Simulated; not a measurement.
# Si8H6: results and run times by method

Si8H6 has 14 atoms, and is taken here as neutral and with spin multiplicity 1. A run at the CCSD(T)/def2-SVP level (174 basis functions) needed 39 s, on 4 threads of an Arm Neoverse V1, building on an earlier run.

Neighbour distances: Si–Si 2.19 to 2.60 Å, Si–H 1.50 to 1.55 Å. Single points, computed with an electronic-structure code. Settings: no search from other starts; started from an earlier run. Hardware for each run: 4 threads of an Arm Neoverse V1.

| Method | Basis | Energy (hartree) | Correlation energy (hartree) | HOMO–LUMO gap (eV) | Dipole (D) | Wall time | Notes |
| --- | --- | --- | --- | --- | --- | --- | --- |
| PBE-D4 | def2-TZVP (332 functions) | −2318.40025 | – | 1.55 | 1.87 | 11 s | also forces |
| r²SCAN-D4 | def2-TZVP (332 functions) | −2319.33115 | – | 1.70 | – | 19 s |  |
| CAM-B3LYP-D4 | def2-TZVP (332 functions) | −2319.53122 | – | 4.77 | – | 21 s |  |
| PBE0-D4 | def2-TZVP (332 functions) | −2318.59311 | – | 2.86 | – | 18 s |  |
| ωB97X-V | def2-TZVP (332 functions) | −2319.11588 | – | 6.39 | – | 36 s |  |
| CCSD(T) | def2-SVP (174 functions) | −2314.93618 | −0.90623 | – | – | 39 s | 40 frozen orbitals |

No ratio to PBE-D4/def2-TZVP is drawn for the higher levels, since the runs differ in settings.

The CCSD(T)/def2-SVP run was launched with `dft run in.yaml --threads 4 --pin off --events-out ev --progress --plain --max-ram 8704MiB`.

Each time is the wall time of a single run on a shared host, where other jobs can slow it. The program was a development build of December 2026, and later builds may differ in speed. The results hold for the settings shown, and need not be converged.
